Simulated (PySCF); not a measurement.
# What ωB97X-D and PBE0 cost for C5H3N2O2

C5H3N2O2 (SMILES O=C([O-])c1ccncn1) has 12 atoms, and is taken here with a charge of −1 and with spin multiplicity 1. An NMR calculation at the PBE0/pcSseg-1 level (168 basis functions) took 22 s in PySCF, on 1 thread of an Arm Neoverse V1.

Neighbour distances: C–O 1.23 to 1.24 Å, C–N 1.32 to 1.33 Å, C–C 1.38 to 1.58 Å, C–H 1.08 to 1.09 Å. NMR calculations with field gradients, computed with PySCF 2.14.0 (with in-house routines). Settings: pcSseg-1 (168 functions); density fitting. Each run used 1 thread of an Arm Neoverse V1.

| Method | Mean C shielding (ppm) | Mean H shielding (ppm) | HOMO–LUMO gap (eV) | Wall time | Notes |
| --- | --- | --- | --- | --- | --- |
| PBE0 | 28.4 | 23.00 | 4.28 | 22 s | also a triplet excitation |
| ωB97X-D | 27.0 | 23.13 | 7.97 | 27 s |  |

No ratio is drawn from the two times, since the runs differ in settings.

Each time is the wall time of a single run on a host shared with other jobs, which makes it rough. The results hold for the settings shown, and need not be converged.
